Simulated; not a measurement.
# Ti2Te3 at 7 levels of theory: results, times and hardware

Ti2Te3 has 5 atoms, and is taken here as neutral and with spin multiplicity 3, which need not be its ground state. A run at the MP2/def2-TZVP level (240 basis functions) needed 68 s, on 4 threads of an Arm Neoverse V2, building on an earlier run. Every run below took under five minutes.

Neighbour distances: Ti–Te 2.66 to 2.67 Å, Ti–Ti 2.37 Å. Single points, computed with an electronic-structure code. Settings: unrestricted; no search from other starts. Each run used 4 threads of an Arm Neoverse V2.

| Method | Basis | Energy (hartree) | Correlation energy (hartree) | Wall time | Notes |
| --- | --- | --- | --- | --- | --- |
| PBE-D4 | def2-TZVP (240 functions) | −2502.76239 | – | 27 s | core potential; started from an earlier run |
| r²SCAN-D4 | def2-TZVP (240 functions) | −2503.45246 | – | 79 s | core potential; started from an earlier run |
| HF | STO-3G (117 functions) | −21321.17107 | – | 9.5 s |  |
| HSE06-D4 | def2-TZVP (240 functions) | −2502.78559 | – | 40 s | core potential; started from an earlier run |
| PBE0-D4 | def2-TZVP (240 functions) | −2502.80514 | – | 47 s | core potential; started from an earlier run |
| r²SCANh-D4 | def2-TZVP (240 functions) | −2503.38084 | – | 3.2 min | core potential; started from an earlier run |
| MP2 | def2-TZVP (240 functions) | −2500.03719 | −2.06626 | 68 s | 22 frozen orbitals; core potential; started from an earlier run |

No ratio to PBE-D4/def2-TZVP is drawn for the higher levels, because of a start from an earlier run.

The MP2/def2-TZVP run was launched with `dft run in.yaml --threads 4 --pin off --events-out ev --progress --plain --max-ram 4787MiB`.

Times are wall-clock times, each measured once on a shared host, where other jobs can slow it. The times of the program are those of a development build of December 2026. The results hold for the settings shown, and need not be converged.
